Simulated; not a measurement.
Timings for CH2AlS2: HF and r²SCAN

CH2AlS2 has 6 atoms, and is taken here with a charge of −1 and with spin multiplicity 3, which need not be its ground state. A run at the r²SCAN-D4/def2-SVPD level (114 basis functions) finished in 4.5 s, on 2 threads of an Arm Neoverse V1. Every run below took under ten seconds.

Neighbour distances: Al–S 2.09 Å, C–S 1.70 Å, C–H 1.08 Å. No bond of normal length joins CH2S and AlS, which come within 14.32 Å. Single points, run with an electronic-structure code. Settings: unrestricted. Each run used 2 threads of an Arm Neoverse V1.

Method     Basis                      Energy (hartree)  Wall time  Notes
r²SCAN-D4  def2-SVPD (114 functions)  −1077.69711       4.5 s      no search from other starts
HF         STO-3G (34 functions)      −1063.62297       1.6 s

No cost ratio is given, since the runs differ in settings.

The r²SCAN-D4/def2-SVPD run was launched with:
    dft run input.yaml --threads 2 --pin off --max-ram 4350MiB --events-out events.jsonl --progress --plain --runs-dir runs

Each time is the wall time of a single run on a host shared with other jobs, which makes it rough. The times of the program are those of a development build of December 2026. Unless noted, its times include a search for a lower state from other starts. Results belong to these settings; their convergence is not shown here.
